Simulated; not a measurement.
# What r²SCAN and CCSD(T) cost for C5H7N2P

C5H7N2P (SMILES Nc1ccpc(N)c1) has 15 atoms, and is taken here as neutral and with spin multiplicity 1. A run at the CCSD(T)/def2-SVP level (151 basis functions) took 3.2 min, on 2 threads of an AMD EPYC (Zen 3). Every run below took under five minutes.

Neighbour distances include: C–P 1.75 to 1.79 Å, C–N 1.38 Å, C–C 1.38 to 1.41 Å, N–H 1.01 Å. Single points, run with an electronic-structure code. Each run used 2 threads of an AMD EPYC (Zen 3).
- MP2 (def2-TZVPP, 357 functions; 12 frozen orbitals): 74 s; energy −644.51855 hartree, correlation energy −1.35580 hartree
- CCSD(T) (def2-SVP, 151 functions; 12 frozen orbitals): 3.2 min; energy −643.90817 hartree, correlation energy −1.20203 hartree

No ratio is drawn from the two times, since the runs differ in settings.

Another geometry was used too. Neighbour distances include: C–P 1.73 to 1.76 Å, C–N 1.38 Å, C–C 1.37 to 1.40 Å, N–H 1.01 Å. Single point, run with an electronic-structure code. Settings: def2-SVP (151 functions); no search from other starts. r²SCAN-D4 took 12 s on 2 threads of an AMD EPYC (Zen 3). Result: energy −645.07780 hartree, HOMO–LUMO gap 3.52 eV.

The CCSD(T)/def2-SVP run was launched with `dft run input.yaml --threads 2 --pin off --max-ram 5220MiB --events-out events.jsonl --progress --plain --runs-dir runs`.

Times are wall-clock times, each measured once on a host shared with other jobs, which makes it rough. The times of the program are those of a development build of December 2026. Unless noted, its times include a search for a lower state from other starts. The results hold for the settings shown, and need not be converged.
